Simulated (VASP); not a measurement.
# ScFeF6 at 3 levels of theory: results, times and hardware

The system is a crystal of composition ScFeF6. A run at the r²SCAN level (8 atoms, 6×4×4 k mesh) took 34 min in VASP, with 1 MPI rank on an Intel Xeon Platinum 8481C (Sapphire Rapids).

Cell: 8 atoms, space group P4/mmm, edges of 3.873, 5.477 and 5.477 Å, angles of 90°, 14.52 Å³ per atom. Single points with forces, stress and populations, computed with VASP 6.6.1. Settings: a 6×4×4 k mesh; spin-polarised.
- PBE+U (plane waves to 600 eV with PAW (F, Fe, Sc_sv); U = 5.3 eV on Fe): 4.8 min with 1 MPI rank on an Intel Xeon; gap 3.63 eV, pressure 9.1 GPa, largest force 1.632 eV/Å, net moment 5.00 μB
- PBEsol+U (plane waves to 600 eV with PAW (F, Fe, Sc_sv); U = 5.3 eV on Fe): 5.0 min with 1 MPI rank on an Intel Xeon; gap 3.58 eV, pressure 5.3 GPa, largest force 1.606 eV/Å, net moment 5.00 μB
- r²SCAN (plane waves to 660 eV with PAW (F, Fe, Sc_sv); also fields on a grid): 34 min with 1 MPI rank on an Intel Xeon Platinum 8481C (Sapphire Rapids); gap 1.91 eV, pressure 7.1 GPa, largest force 1.660 eV/Å, net moment 5.00 μB

No ratio to PBE+U is drawn for r²SCAN, since the runs differ in hardware and settings. The forces show that the atoms are well away from equilibrium. The time of r²SCAN includes a first step with PBE, which took 11 min.

Each step of the r²SCAN run was launched with `mpirun -np 1 vasp_std > vasp.out`.

Each time is the wall time of a single run on a shared host, where other jobs can slow it. Gaps are read on the k mesh, which can miss the band edges. The results hold for the settings shown, and need not be converged.
